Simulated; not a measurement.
# Zn3In2O6: results and run times by method

The system is a crystal of composition Zn3In2O6. A run at the HSE06 level (11 atoms, 6×6×6 k mesh) took 5.0 min, on one NVIDIA H100 GPU and 2 threads of an AMD EPYC 7R13 (Zen 3).

Cell: 11 atoms, space group R3m, edges of 14.043 Å, angles of 13.9°, 12.72 Å³ per atom. Single points with forces, stress and bands on a path, computed with an electronic-structure code. Settings: no spin polarisation. Each one ran with one NVIDIA H100 GPU and 2 threads of an AMD EPYC 7R13 (Zen 3).

| Method | Basis | k mesh | Gap (eV) | Pressure (GPa) | Largest force (eV/Å) | Wall time | Notes |
| --- | --- | --- | --- | --- | --- | --- | --- |
| PBE | PAW, 420 eV | 8×8×8 | 0.70 | 5.8 | 0.077 | 15 s | also fields on a grid |
| r²SCAN | PAW, 500 eV | 8×8×8 | 1.08 | 0.0 | 0.002 | 30 s | also fields on a grid |
| HSE06 | PAW, 420 eV | 6×6×6 | 2.23 | 0.3 | 0.168 | 5.0 min |  |
| PBE0 | PAW, 420 eV | 6×6×6 | 2.91 | 0.1 | 0.166 | 4.3 min |  |

No ratio to PBE is drawn for r²SCAN, HSE06 or PBE0, since the runs differ in settings.

Starting cell: 11 atoms, space group R3m, edges of 14.267 Å, angles of 13.9°, 13.25 Å³ per atom. Relaxations of cell and atoms, run with an electronic-structure code. Settings: an 8×8×8 k mesh; no spin polarisation. Hardware for each run: one NVIDIA H100 GPU and 2 threads of an AMD EPYC 7R13 (Zen 3).

| Method | Basis | Relaxed volume (Å³/atom) | Gap (eV) | Wall time | Notes |
| --- | --- | --- | --- | --- | --- |
| PBEsol | PAW, 420 eV | 12.70 | 0.58 | 24 s | also fields on a grid |
| r²SCAN | PAW, 500 eV | 12.72 | 1.08 | 29 s |  |

No ratio is drawn from the two times, since the runs differ in settings.

Each time is the wall time of a single run on a host shared with other jobs, which makes it rough. Other jobs may have used the GPU too. The program was a development build of December 2026, and later builds may differ in speed. Gaps are read on the k mesh, which can miss the band edges. Results belong to these settings; their convergence is not shown here.
